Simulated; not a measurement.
How long does HSE06 take for CuIn15HO24?

The system is a supercell of composition CuIn15HO24 with a charge of +1 per cell. A run at the HSE06 level (41 atoms, 1×1×1 shifted k mesh) needed 70 s, on 8 threads of an Arm Neoverse V2, building on an earlier run. Every run below took under five minutes.

Cell: 41 atoms, edges of 8.910 Å, angles of 109.5°, 13.28 Å³ per atom. Single points with forces, run with an electronic-structure code. Settings: a 1×1×1 shifted k mesh; no spin polarisation. Hardware for each run: 8 threads of an Arm Neoverse V2.

Method  Basis                         Gap (eV)  Largest force (eV/Å)  Wall time  Notes
PBE     PAW (an earlier set), 550 eV  0.67      0.028                 6.8 s
r²SCAN  PAW (an earlier set), 500 eV  0.87      0.434                 8.8 s
HSE06   PAW (an earlier set), 420 eV  2.04      0.631                 70 s       started from an earlier run; also populations and analysis of states

No ratio to PBE is drawn for r²SCAN or HSE06, since the runs differ in settings.

The HSE06 run was launched with:
    dft run input.yaml --threads 8 --pin off --max-ram 19783MiB --backend cpu --events-out ev --progress --plain --runs-dir out

Each time is the wall time of a single run on a shared host, where other jobs can slow it. The times of the program are those of a development build of December 2026. Gaps lie between the cell's highest filled and lowest empty level on the k mesh. The 1×1×1 mesh is coarse, and a denser one would cost more. The results hold for the settings shown, and need not be converged.
